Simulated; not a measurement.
# Hf2Ge3: results and run times by method

The system is a crystal of composition Hf2Ge3. A run at the r²SCAN level (10 atoms, 8×8×4 k mesh) finished in 1.8 min, on 1 thread of an Intel Xeon 6975P-C (Granite Rapids). Every run below took under five minutes.

Cell: 10 atoms, space group Pmmn, edges of 3.818, 3.801 and 12.605 Å, angles of 90°, 18.29 Å³ per atom. Single points with forces and stress, computed with an electronic-structure code. Settings: an 8×8×4 k mesh; no spin polarisation. Each run used 1 thread of an Intel Xeon 6975P-C (Granite Rapids).

| Method | Basis | Gap (eV) | Pressure (GPa) | Largest force (eV/Å) | Wall time | Notes |
| --- | --- | --- | --- | --- | --- | --- |
| PBE | PAW, 420 eV | none | 0.0 | 0.007 | 4.2 min | also bands on a path, DOS, Bader charges, populations and fields on a grid |
| r²SCAN | PAW, 500 eV | none | −2.5 | 0.190 | 1.8 min |  |

No cost ratio is given, since the runs differ in settings.

The r²SCAN run was launched with `dft run input.yaml --threads 1 --pin off --max-ram 2560MiB --backend cpu --events-out ev --progress --plain --runs-dir out`.

Times are wall-clock times, each measured once on a host shared with other jobs, which makes it rough. The times of the program are those of a development build of December 2026. Results belong to these settings; their convergence is not shown here.
